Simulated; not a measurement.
Timings for C3H5BrFLi: r²SCAN, CCSD(T) and more

C3H5BrFLi has 11 atoms, and is taken here as neutral and with spin multiplicity 1. A run at the CCSD(T)/def2-SVP level (122 basis functions) took 29 s, on 2 threads of an Arm Neoverse V1.

Neighbour distances include: Li–Br 2.21 Å, C–F 1.38 Å, C–C 1.32 to 1.49 Å, Li–F 1.85 Å. Single points, run with an electronic-structure code. Each one ran with 2 threads of an Arm Neoverse V1.

Method   Basis                       Energy (hartree)  Correlation energy (hartree)  Wall time  Notes
MP2      def2-TZVPP (261 functions)  −2797.05000       −1.06402                      8.7 s      13 frozen orbitals
CCSD(T)  def2-SVP (122 functions)    −2796.31063       −0.89745                      29 s       13 frozen orbitals

No cost ratio is given, since the runs differ in settings.

Another geometry was used too. Neighbour distances include: Li–Br 2.25 Å, C–F 1.38 Å, C–C 1.31 to 1.49 Å, Li–F 1.86 Å. Single point, run with an electronic-structure code. Settings: def2-SVP (122 functions); no search from other starts. r²SCAN-D4 took 3.3 s on 2 threads of an Arm Neoverse V1. Result: energy −2798.30621 hartree.

The CCSD(T)/def2-SVP run was launched with:
    dft run input.yaml --threads 2 --pin off --max-ram 4350MiB --events-out events.jsonl --progress --plain --runs-dir runs

Times are wall-clock times, each measured once on a host shared with other jobs, which makes it rough. The times of the program are those of a development build of December 2026. Unless noted, its times include a search for a lower state from other starts. Results belong to these settings; their convergence is not shown here.
